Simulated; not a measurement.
CHAlFO at 2 levels of theory: results, times and hardware

CHAlFO (SMILES [CH][Al]([O-])[F]) has 5 atoms, and is taken here with a charge of −1 and with spin multiplicity 3, which need not be its ground state. A run at the r²SCAN-D4/def2-SVPD level (98 basis functions) needed 9.0 s, on 1 thread of an Intel Xeon at 2.5 GHz (Skylake/Cascade Lake). Every run below took under ten seconds.

Neighbour distances: Al–F 1.72 Å, Al–O 1.61 Å, Al–C 1.95 Å, C–H 1.10 Å. Single points, computed with an electronic-structure code. Settings: unrestricted. Each one ran with 1 thread of an Intel Xeon at 2.5 GHz (Skylake/Cascade Lake).

Method     Basis                     Energy (hartree)  Wall time  Notes
r²SCAN-D4  def2-SVPD (98 functions)  −455.87962        9.0 s      no search from other starts
HF         STO-3G (25 functions)     −448.60707        2.2 s

No ratio is drawn from the two times, since the runs differ in settings. A busy host probably lengthened the run of HF/STO-3G.

The r²SCAN-D4/def2-SVPD run was launched with:
    dft run input.yaml --threads 1 --pin off --max-ram 2610MiB --events-out events.jsonl --progress --plain --runs-dir runs

Times are wall-clock times, each measured once on a shared host, where other jobs can slow it. The times of the program are those of a development build of December 2026. Unless noted, its times include a search for a lower state from other starts. The results hold for the settings shown, and need not be converged.
